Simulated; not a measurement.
# Cd2S2: results and run times by method

Cd2S2 has 4 atoms, and is taken here as neutral and with spin multiplicity 3, which need not be its ground state. A run at the RPA@PBE/def2-TZVP level (154 basis functions) finished in 10 s, on 2 threads of an Arm Neoverse V1, building on an earlier run. Every run below took under a minute.

Neighbour distances: Cd–S 2.83 Å, S–S 2.06 Å. Single points, run with an electronic-structure code. Settings: def2-TZVP (154 functions); unrestricted; no search from other starts; core potential; started from an earlier run. Each one ran with 2 threads of an Arm Neoverse V1.

| Method | Energy (hartree) | Correlation energy (hartree) | Wall time | Notes |
| --- | --- | --- | --- | --- |
| PBE-D4 | −1131.64151 | – | 4.8 s |  |
| revPBE-D4 | −1131.93831 | – | 4.7 s |  |
| r²SCAN-D4 | −1132.01812 | – | 14 s |  |
| HF | −1128.81365 | – | 6.0 s |  |
| B3LYP-D4 | −1132.11469 | – | 8.5 s |  |
| HSE06-D4 | −1131.65248 | – | 8.5 s |  |
| PBE0-D4 | −1131.66725 | – | 8.0 s |  |
| PBE-QIDH | −1131.23136 | – | 16 s | 10 frozen orbitals |
| RPA@PBE | −1130.60041 | −1.85811 | 10 s | 10 frozen orbitals |

No ratio to PBE-D4 is drawn for the higher levels, because of a start from an earlier run.

The RPA@PBE run was launched with `dft run in.yaml --threads 2 --pin off --events-out ev --progress --plain --max-ram 4352MiB`.

Each time is the wall time of a single run on a host shared with other jobs, which makes it rough. The times of the program are those of a development build of December 2026. The results hold for the settings shown, and need not be converged.
